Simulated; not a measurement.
# The cost of calculations on CH6O2SSi

CH6O2SSi (SMILES O[SiH](O)CS) has 11 atoms, and is taken here as neutral and with spin multiplicity 1. A run at the CCSD(T)/def2-TZVPP level (261 basis functions) took 2.9 min, on 4 threads of an Arm Neoverse V2.

Neighbour distances include: Si–O 1.63 to 1.64 Å, C–S 1.81 Å, Si–C 1.88 Å, S–H 1.34 Å. Single points, run with an electronic-structure code. Each one ran with 4 threads of an Arm Neoverse V2.

| Method | Basis | Energy (hartree) | Correlation energy (hartree) | HOMO–LUMO gap (eV) | Dipole (D) | Wall time | Notes |
| --- | --- | --- | --- | --- | --- | --- | --- |
| LDA | def2-TZVPP (261 functions) | −876.07108 | – | 4.96 | – | 1.1 s |  |
| BLYP-D4 | def2-TZVPP (261 functions) | −880.02674 | – | 4.98 | – | 4.6 s |  |
| B97M-V | def2-TZVPP (261 functions) | −879.84426 | – | 5.61 | – | 8.5 s |  |
| r²SCAN-D4 | def2-TZVPP (261 functions) | −879.91771 | – | 5.70 | 2.59 | 4.2 s | also forces |
| HSE06-D4 | def2-TZVPP (261 functions) | −879.57818 | – | 6.44 | – | 6.0 s |  |
| LC-ωPBE | def2-TZVPP (261 functions) | −879.75249 | – | 12.24 | – | 2.3 s |  |
| PBE0-D4 | def2-TZVPP (261 functions) | −879.60188 | – | 7.22 | – | 7.5 s |  |
| B2PLYP | def2-TZVPP (261 functions) | −879.68583 | – | – | – | 5.5 s | 13 frozen orbitals |
| MP2 | def2-QZVPP (491 functions) | −878.83527 | −1.03089 | – | – | 23 s | 13 frozen orbitals |
| RPA@PBE | def2-TZVPP (261 functions) | −879.25436 | −1.54266 | – | – | 8.0 s | 13 frozen orbitals |
| CCSD(T) | def2-TZVPP (261 functions) | −878.80841 | −1.03427 | – | – | 2.9 min | 13 frozen orbitals |

On like hardware and at like settings, B2PLYP/def2-TZVPP took about 5.0 times as long as LDA/def2-TZVPP, RPA@PBE/def2-TZVPP about 7.3 times and CCSD(T)/def2-TZVPP about 160 times. No ratio to LDA/def2-TZVPP is drawn for r²SCAN-D4/def2-TZVPP or MP2/def2-QZVPP, since the runs differ in settings.

The CCSD(T)/def2-TZVPP run was launched with `dft run in.yaml --threads 4 --pin off --events-out ev --progress --plain --max-ram 10444MiB`.

Each time is the wall time of a single run on a shared host, where other jobs can slow it. The times of the program are those of a development build of December 2026. Unless noted, its times include a search for a lower state from other starts. The results hold for the settings shown, and need not be converged.
